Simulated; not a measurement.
# CrIn31P32 at 2 levels of theory: results, times and hardware

The system is a supercell of composition CrIn31P32 with a charge of −1 per cell. A run at the HSE06 level (64 atoms, 1×1×1 shifted k mesh) finished in 29 s, on one NVIDIA GB200 GPU and 8 threads of an Arm Neoverse V2. Every run below took under a minute.

Cell: 64 atoms, edges of 11.756 Å, angles of 90°, 25.39 Å³ per atom. Single point with forces, populations and analysis of states, computed with an electronic-structure code. Settings: plane waves to 420 eV with PAW; a 1×1×1 shifted k mesh; no spin polarisation; symmetry off. HSE06 took 29 s on one NVIDIA GB200 GPU and 8 threads of an Arm Neoverse V2. Result: gap 1.68 eV, largest force 1.063 eV/Å.

The forces show that the atoms are well away from equilibrium.

Starting cell: 64 atoms, edges of 11.756 Å, angles of 90°, 25.39 Å³ per atom. Its atoms' positions may differ from those above. Relaxation of the atoms, run with an electronic-structure code. Further output: populations. Settings: plane waves to 420 eV with PAW; a 1×1×1 shifted k mesh; spin-polarised; symmetry off. PBEsol took 8.0 s on one NVIDIA GB200 GPU and 8 threads of an Arm Neoverse V2. Result: gap 0.13 eV, net moment 4.00 μB.

The HSE06 run was launched with `dft run in.yaml --threads 8 --pin off --max-ram 118750MiB --runs-dir r --events-out ev --progress --plain --backend cuda --devices 0, --max-vram 170GiB`.

Times are wall-clock times, each measured once on a shared host, where other jobs can slow it. Other jobs may have used the GPU too. The program was a development build of December 2026, and later builds may differ in speed. With spin, its times can include a search for a lower state. Gaps lie between the cell's highest filled and lowest empty level on the k mesh. The results hold for the settings shown, and need not be converged.
